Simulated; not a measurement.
# The cost of calculations on Ge2H3Br

Ge2H3Br (SMILES [GeH][GeH2][Br]) has 6 atoms, and is taken here as neutral and with spin multiplicity 3, which need not be its ground state. A run at the r²SCAN-D4/def2-SVP level (111 basis functions) needed 5.1 s, on 2 threads of an Intel Xeon Platinum 8259CL (Cascade Lake). Every run below took under ten seconds.

Neighbour distances: Ge–Br 2.30 Å, Ge–Ge 2.47 Å, Ge–H 1.57 to 1.60 Å. Single points, computed with an electronic-structure code. Settings: unrestricted. Each run used 2 threads of an Intel Xeon Platinum 8259CL (Cascade Lake).
- r²SCAN-D4 (def2-SVP, 111 functions; no search from other starts): 5.1 s; energy −6729.08012 hartree
- HF (STO-3G, 57 functions): 1.3 s; energy −6649.90648 hartree

No ratio is drawn from the two times, since the runs differ in settings.

The r²SCAN-D4/def2-SVP run was launched with `dft run input.yaml --threads 2 --pin off --max-ram 4350MiB --events-out events.jsonl --progress --plain --runs-dir runs`.

Times are wall-clock times, each measured once on a host shared with other jobs, which makes it rough. The times of the program are those of a development build of December 2026. Unless noted, its times include a search for a lower state from other starts. Results belong to these settings; their convergence is not shown here.
